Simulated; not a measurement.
# How long does CCSDT(Q) take for GeNHF?

GeNHF has 4 atoms, and is taken here as neutral and with spin multiplicity 4, which need not be its ground state. A run at the CCSDT(Q)/cc-pVDZ level (60 basis functions) needed 14 s, on one NVIDIA H100 GPU and 2 threads of an AMD EPYC 7R13 (Zen 3). Every run below took under a minute.

Neighbour distances: Ge–F 1.74 Å, Ge–N 1.95 Å, Ge–H 1.57 Å. Single points, run with an electronic-structure code. Settings: cc-pVDZ (60 functions); unrestricted.

| Method | Energy (hartree) | Correlation energy (hartree) | Dipole (D) | Wall time | Hardware | Notes |
| --- | --- | --- | --- | --- | --- | --- |
| PBE | −2231.56415 | – | – | 1.1 s | 1 thread, AMD EPYC 7R13 (Zen 3) |  |
| B97M-V | −2231.60565 | – | – | 6.0 s | 1 thread, AMD EPYC 7R13 (Zen 3) |  |
| r²SCAN | −2231.96412 | – | 1.95 | 3.4 s | 1 thread, AMD EPYC 7R13 (Zen 3) | also forces |
| HF | −2229.74616 | – | – | 1.2 s | 1 thread, AMD EPYC 7R13 (Zen 3) |  |
| B3LYP | −2232.08442 | – | – | 1.9 s | 1 thread, AMD EPYC 7R13 (Zen 3) |  |
| PBE0 | −2231.62122 | – | 2.09 | 2.4 s | 1 thread, AMD EPYC 7R13 (Zen 3) | also forces |
| ωB97M-V | −2231.88128 | – | 2.13 | 9.5 s | 1 thread, AMD EPYC 7R13 (Zen 3) | also forces |
| B2PLYP | −2231.50052 | – | – | 2.2 s | 1 thread, AMD EPYC 7R13 (Zen 3) | 16 frozen orbitals |
| RPA@PBE | −2230.30263 | −0.60871 | – | 1.8 s | 1 thread, AMD EPYC 7R13 (Zen 3) | 16 frozen orbitals |
| CCSD(T) | −2230.14059 | −0.39443 | – | 11 s | 1 thread, AMD EPYC 7R13 (Zen 3) | 16 frozen orbitals; also forces |
| CCSDT(Q) | −2230.14270 | −0.39653 | – | 14 s | 1 × NVIDIA H100 + 2 threads, AMD EPYC 7R13 (Zen 3) | 16 frozen orbitals |

No ratio to PBE is drawn for the higher levels, because of different hardware or settings or searches for a lower state. CCSDT(Q) lies 2.11 millihartree below CCSD(T).

The CCSDT(Q) run was launched with `dft run in.yaml --threads 2 --pin off --events-out ev --progress --plain --max-ram 24576MiB --backend cuda --devices 0, --max-vram 18GiB`.

Each time is the wall time of a single run on a shared host, where other jobs can slow it. Other jobs may have used the GPU too. The times of the program are those of a development build of December 2026. Unless noted, its times include a search for a lower state from other starts. The results hold for the settings shown, and need not be converged.
